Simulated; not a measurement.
# How long does r²SCAN take for Si2H3O?

Si2H3O has 6 atoms, and is taken here with a charge of +1 and with spin multiplicity 1. A run at the r²SCAN-D4/def2-SVP level (65 basis functions) needed 0.93 s, on 2 threads of an Intel Xeon Platinum 8259CL (Cascade Lake). Every run below took under ten seconds.

Neighbour distances: Si–Si 2.19 Å, Si–H 1.49 Å, O–H 0.96 Å. No bond of normal length joins H2O and Si2H, which come within 2.31 Å. Single points, computed with an electronic-structure code. Each one ran with 2 threads of an Intel Xeon Platinum 8259CL (Cascade Lake).

| Method | Basis | Energy (hartree) | HOMO–LUMO gap (eV) | Wall time | Notes |
| --- | --- | --- | --- | --- | --- |
| r²SCAN-D4 | def2-SVP (65 functions) | −655.27638 | 0.66 | 0.93 s | no search from other starts |
| HF | STO-3G (26 functions) | −646.44891 | – | 0.16 s |  |

No cost ratio is given, since the runs differ in settings.

The r²SCAN-D4/def2-SVP run was launched with `dft run input.yaml --threads 2 --pin off --max-ram 4350MiB --events-out events.jsonl --progress --plain --runs-dir runs`.

Times are wall-clock times, each measured once on a host shared with other jobs, which makes it rough. The program was a development build of December 2026, and later builds may differ in speed. Unless noted, its times include a search for a lower state from other starts. Results belong to these settings; their convergence is not shown here.
